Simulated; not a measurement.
# The cost of calculations on GeSi2NH3

GeSi2NH3 (SMILES [SiH2]=N[Si]#[GeH]) has 7 atoms, and is taken here as neutral and with spin multiplicity 1. A run at the r²SCAN-D4/def2-SVP level (97 basis functions) took 6.0 s, on 1 thread of an Arm Neoverse N1. Every run below took under ten seconds.

Neighbour distances: Ge–Si 2.23 Å, Si–N 1.63 to 1.67 Å, Ge–H 1.64 Å, Si–H 1.46 Å. Single points, computed with an electronic-structure code. Each one ran with 1 thread of an Arm Neoverse N1.

| Method | Basis | Energy (hartree) | HOMO–LUMO gap (eV) | Wall time | Notes |
| --- | --- | --- | --- | --- | --- |
| r²SCAN-D4 | def2-SVP (97 functions) | −2711.89619 | 1.44 | 6.0 s | no search from other starts |
| HF | STO-3G (44 functions) | −2678.22218 | – | 0.93 s |  |

No cost ratio is given, since the runs differ in settings.

The r²SCAN-D4/def2-SVP run was launched with `dft run input.yaml --threads 1 --pin off --max-ram 2610MiB --events-out events.jsonl --progress --plain --runs-dir runs`.

Times are wall-clock times, each measured once on a host shared with other jobs, which makes it rough. The program was a development build of December 2026, and later builds may differ in speed. Unless noted, its times include a search for a lower state from other starts. Results belong to these settings; their convergence is not shown here.
